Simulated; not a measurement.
The cost of calculations on Cd17Ge15As32

The system is a supercell of composition Cd17Ge15As32 with a charge of −2 per cell. A run at the HSE06 level (64 atoms, 1×1×1 shifted k mesh) took 94 s, on one NVIDIA H100 GPU and 4 threads of an AMD EPYC 7R13 (Zen 3). Every run below took under five minutes.

Cell: 64 atoms, edges of 11.892, 11.892 and 11.306 Å, angles of 90°, 24.98 Å³ per atom. Single point with forces, populations and analysis of states, run with an electronic-structure code. Settings: plane waves to 420 eV with PAW; a 1×1×1 shifted k mesh; no spin polarisation; symmetry off. HSE06 took 94 s on one NVIDIA H100 GPU and 4 threads of an AMD EPYC 7R13 (Zen 3). Result: largest force 0.250 eV/Å.

At one k point in this cell, the results of HSE06 may be off.

Starting cell: 64 atoms, edges of 11.892, 11.892 and 11.306 Å, angles of 90°, 24.98 Å³ per atom. Its atoms' positions may differ from those above. Relaxation of the atoms, computed with an electronic-structure code. Further output: populations. Settings: plane waves to 420 eV with PAW; a 1×1×1 shifted k mesh; no spin polarisation; symmetry off. PBEsol took 12 s on one NVIDIA H100 GPU and 4 threads of an AMD EPYC 7R13 (Zen 3). Result: gap 0.70 eV.

The HSE06 run was launched with:
    dft run in.yaml --threads 4 --pin off --max-ram 42750MiB --runs-dir r --events-out ev --progress --plain --backend cuda --devices 0, --max-vram 37GiB

Each time is the wall time of a single run on a host shared with other jobs, which makes it rough. Other jobs may have used the GPU too. The program was a development build of December 2026, and later builds may differ in speed. Gaps lie between the cell's highest filled and lowest empty level on the k mesh. The results hold for the settings shown, and need not be converged.
